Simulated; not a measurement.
# CH8N3Ta: results and run times by method

CH8N3Ta (SMILES [CH3][Ta](=[NH])([NH2])[NH2]) has 13 atoms, and is taken here as neutral and with spin multiplicity 3, which need not be its ground state. A run at the B97/def2-SVPD level (179 basis functions) finished in 7.0 min, on 4 threads of an Arm Neoverse V1. Every run below took under ten minutes.

Neighbour distances: Ta–N 1.77 to 1.99 Å, Ta–C 2.18 Å, N–H 1.01 Å, C–H 1.09 to 1.10 Å. Single point with forces, computed with an electronic-structure code. Settings: def2-SVPD (179 functions); unrestricted; core potential. B97 took 7.0 min on 4 threads of an Arm Neoverse V1. Result: energy −263.91908 hartree, dipole 0.88 D.

Another geometry was used too. Neighbour distances: Ta–N 1.79 to 1.98 Å, Ta–C 2.28 Å, N–H 1.01 to 1.02 Å, C–H 1.09 Å. Single point, run with an electronic-structure code. Settings: def2-SVP (128 functions); unrestricted; no search from other starts; core potential. r²SCAN-D4 took 32 s on 2 threads of a virtual AMD Turin (Zen 5). Result: energy −263.86911 hartree.

The B97/def2-SVPD run was launched with `dft run in.yaml --threads 4 --pin off --events-out ev --progress --plain --max-ram 11315MiB`.

Each time is the wall time of a single run on a shared host, where other jobs can slow it. The program was a development build of December 2026, and later builds may differ in speed. Unless noted, its times include a search for a lower state from other starts. Results belong to these settings; their convergence is not shown here.
